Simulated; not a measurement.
# Timings for MoNH2SOF: PBE0, CCSD(T) and more

MoNH2SOF (SMILES [NH2][Mo](=[O])([F])=[S]) has 7 atoms, and is taken here as neutral and with spin multiplicity 3, which need not be its ground state. A run at the CCSD(T)/def2-SVP level (101 basis functions) needed 90 s, on 2 threads of an Arm Neoverse V1.

Neighbour distances include: Mo–S 2.33 Å, Mo–F 1.86 Å, Mo–O 1.67 Å, Mo–N 1.91 Å. Single points, computed with an electronic-structure code. Settings: unrestricted; core potential. Each one ran with 2 threads of an Arm Neoverse V1.

| Method | Basis | Energy (hartree) | Correlation energy (hartree) | Wall time | Notes |
| --- | --- | --- | --- | --- | --- |
| MP2 | def2-TZVPP (219 functions) | −696.57380 | −1.40228 | 63 s | 8 frozen orbitals |
| CCSD(T) | def2-SVP (101 functions) | −695.78233 | −1.07285 | 90 s | 8 frozen orbitals |

No cost ratio is given, since the runs differ in settings.

Another geometry was used too. Neighbour distances include: Mo–S 2.11 Å, Mo–F 1.85 Å, Mo–O 1.66 Å, Mo–N 1.90 Å. Single point, computed with an electronic-structure code. Settings: def2-TZVPD (221 functions); unrestricted; core potential. PBE0 took 49 s on 2 threads of an Arm Neoverse V1. Result: energy −697.22722 hartree.

The CCSD(T)/def2-SVP run was launched with `dft run input.yaml --threads 2 --pin off --max-ram 5220MiB --events-out events.jsonl --progress --plain --runs-dir runs`.

Times are wall-clock times, each measured once on a shared host, where other jobs can slow it. The program was a development build of December 2026, and later builds may differ in speed. Unless noted, its times include a search for a lower state from other starts. The results hold for the settings shown, and need not be converged.
